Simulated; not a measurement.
# How long does B3LYP take for BH4O2Br?

BH4O2Br has 8 atoms, and is taken here as neutral and with spin multiplicity 1. A geometry optimisation at the B3LYP-D4/def2-SVP level (94 basis functions) needed 2.7 min, on 2 threads of an AMD EPYC (Zen 3). Every run below took under five minutes.

Neighbour distances at the start: B–O 1.35 to 1.39 Å, Br–H 1.50 Å, O–H 0.97 Å, B–H 1.20 Å. No bond of normal length joins BH3O2 and HBr, which come within 2.21 Å. Geometry optimisation, run with an electronic-structure code. Settings: def2-SVP (94 functions). B3LYP-D4 took 2.7 min on 2 threads of an AMD EPYC (Zen 3). Result: energy −2751.55547 hartree, dipole 4.44 D.

Neighbour distances at the start: B–O 1.34 to 1.35 Å, Br–H 1.46 Å, O–H 0.94 to 0.95 Å, B–H 1.17 Å. No bond of normal length joins BH3O2 and HBr, which come within 1.93 Å. Geometry optimisation, run with an electronic-structure code. Settings: def2-SVP (94 functions). HF took 17 s on 2 threads of an AMD EPYC 9R45 (Zen 5). Result: energy −2748.82054 hartree, dipole 3.65 D.

The B3LYP-D4 run was launched with `dft run input.yaml --threads 2 --pin off --max-ram 3072MiB --backend cpu --events-out ev --progress --plain --runs-dir out`.

Times are wall-clock times, each measured once on a shared host, where other jobs can slow it. The program was a development build of December 2026, and later builds may differ in speed. Unless noted, its times include a search for a lower state from other starts. Results belong to these settings; their convergence is not shown here.
